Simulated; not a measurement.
# What PBE and PBE0 cost for C3H12B8

C3H12B8 has 23 atoms, and is taken here with a charge of +1 and with spin multiplicity 2. A run at the PBE0-D4/def2-TZVP level (413 basis functions) took 27 s, on 4 threads of an Intel Xeon 6975P-C (Granite Rapids).

Neighbour distances include: C–C 1.52 Å, B–C 1.66 to 1.73 Å, B–B 1.77 to 1.84 Å, C–H 1.10 Å. Single points, computed with an electronic-structure code. Settings: def2-TZVP (413 functions); unrestricted; no search from other starts. Each one ran with 4 threads of an Intel Xeon 6975P-C (Granite Rapids).

| Method | Energy (hartree) | Wall time | Notes |
| --- | --- | --- | --- |
| PBE-D4 | −319.72786 | 11 s | started from an earlier run |
| BHLYP-D4 | −319.99521 | 98 s | started from an earlier run |
| PBE0-D4 | −319.79961 | 27 s |  |

No ratio to PBE-D4 is drawn for BHLYP-D4 or PBE0-D4, because of different settings or a start from an earlier run.

The PBE0-D4 run was launched with `dft run in.yaml --threads 4 --pin off --events-out ev --progress --plain --max-ram 6963MiB`.

Each time is the wall time of a single run on a host shared with other jobs, which makes it rough. The times of the program are those of a development build of December 2026. Results belong to these settings; their convergence is not shown here.
